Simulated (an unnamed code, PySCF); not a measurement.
# The cost of calculations on C2H9Ge2NO

C2H9Ge2NO (SMILES NC(=O)[CH]([GeH3])[GeH3]) has 15 atoms, and is taken here as neutral and with spin multiplicity 1. A run at the CCSD(T)/def2-SVP level (165 basis functions) took 84 s in the unnamed code, on 4 threads of an Arm Neoverse V1.

Neighbour distances include: Ge–C 1.99 Å, C–O 1.23 Å, C–N 1.37 Å, C–C 1.52 Å. Single points, computed with the unnamed code. Each one ran with 4 threads of an Arm Neoverse V1.

| Method | Basis | Energy (hartree) | Correlation energy (hartree) | Wall time | Notes |
| --- | --- | --- | --- | --- | --- |
| MP2 | def2-TZVPP (346 functions) | −4362.41222 | −1.30125 | 13 s | 22 frozen orbitals |
| CCSD(T) | def2-SVP (165 functions) | −4361.51299 | −1.17199 | 84 s | 22 frozen orbitals |

No ratio is drawn from the two times, since the runs differ in settings.

Another geometry was used too. Neighbour distances include: Ge–C 1.97 to 1.98 Å, C–O 1.22 Å, C–N 1.36 Å, C–C 1.51 Å. TDDFT calculation with polarisability, run with PySCF 2.14.0 (with in-house routines). Settings: def2-SVPD (231 functions); density fitting; continuum solvent, acetonitrile; CAM-B3LYP (6 singlets). Result: lowest singlet excitation 5.98 eV, HOMO–LUMO gap 10.11 eV.

Another geometry was used too. Neighbour distances include: Ge–C 1.97 to 1.98 Å, C–O 1.22 Å, C–N 1.35 Å, C–C 1.49 Å. Single point, run with the unnamed code. Settings: def2-SVP (165 functions); no search from other starts. r²SCAN-D4 took 2.8 s on 4 threads of an Arm Neoverse V1. Result: energy −4364.80938 hartree.

The CCSD(T)/def2-SVP run was launched with `dft run input.yaml --threads 4 --pin off --max-ram 7830MiB --events-out events.jsonl --progress --plain --runs-dir runs`.

Each time is the wall time of a single run on a shared host, where other jobs can slow it. The unnamed code was a development build of December 2026, and later builds may differ in speed. Unless noted, its times include a search for a lower state from other starts. Results belong to these settings; their convergence is not shown here.
